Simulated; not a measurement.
The cost of calculations on CH5FSSi

CH5FSSi has 9 atoms, and is taken here with a charge of +1 and with spin multiplicity 2. A run at the B3LYP-D4/cc-pVTZ-DK level (198 basis functions) took 9.0 s, on 2 threads of an Arm Neoverse V1.

Neighbour distances include: C–S 1.79 Å, Si–C 1.90 Å, C–F 1.39 Å, S–H 1.34 Å. Single points, run with an electronic-structure code. Settings: unrestricted. Hardware for each run: 2 threads of an Arm Neoverse V1.

Method    Basis                       Energy (hartree)  Wall time
wPBEh     def2-SVPD (134 functions)   −827.58922        8.0 s
B3LYP-D4  cc-pVTZ-DK (198 functions)  −830.19478        9.0 s

No ratio is drawn from the two times, since the runs differ in settings.

The B3LYP-D4/cc-pVTZ-DK run was launched with:
    dft run in.yaml --threads 2 --pin off --events-out ev --progress --plain --max-ram 4352MiB

Times are wall-clock times, each measured once on a host shared with other jobs, which makes it rough. The program was a development build of December 2026, and later builds may differ in speed. Unless noted, its times include a search for a lower state from other starts. Results belong to these settings; their convergence is not shown here.
